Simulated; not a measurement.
# What HF and r²SCAN cost for CHMgN

CHMgN has 4 atoms, and is taken here as neutral and with spin multiplicity 1. A run at the r²SCAN-D4/def2-SVP level (51 basis functions) needed 2.3 s, on 1 thread of an AMD EPYC (Zen 3).

Neighbour distances: Mg–C 2.21 Å, C–N 1.18 Å, C–H 1.09 Å. Single points, computed with an electronic-structure code. Each run used 1 thread of an AMD EPYC (Zen 3).

| Method | Basis | Energy (hartree) | Wall time | Notes |
| --- | --- | --- | --- | --- |
| r²SCAN-D4 | def2-SVP (51 functions) | −293.23341 | 2.3 s | no search from other starts |
| HF | STO-3G (20 functions) | −288.67053 | 0.40 s |  |

No cost ratio is given, since the runs differ in settings.

The r²SCAN-D4/def2-SVP run was launched with `dft run input.yaml --threads 1 --pin off --max-ram 2610MiB --events-out events.jsonl --progress --plain --runs-dir runs`.

Times are wall-clock times, each measured once on a host shared with other jobs, which makes it rough. The program was a development build of December 2026, and later builds may differ in speed. Unless noted, its times include a search for a lower state from other starts. The results hold for the settings shown, and need not be converged.
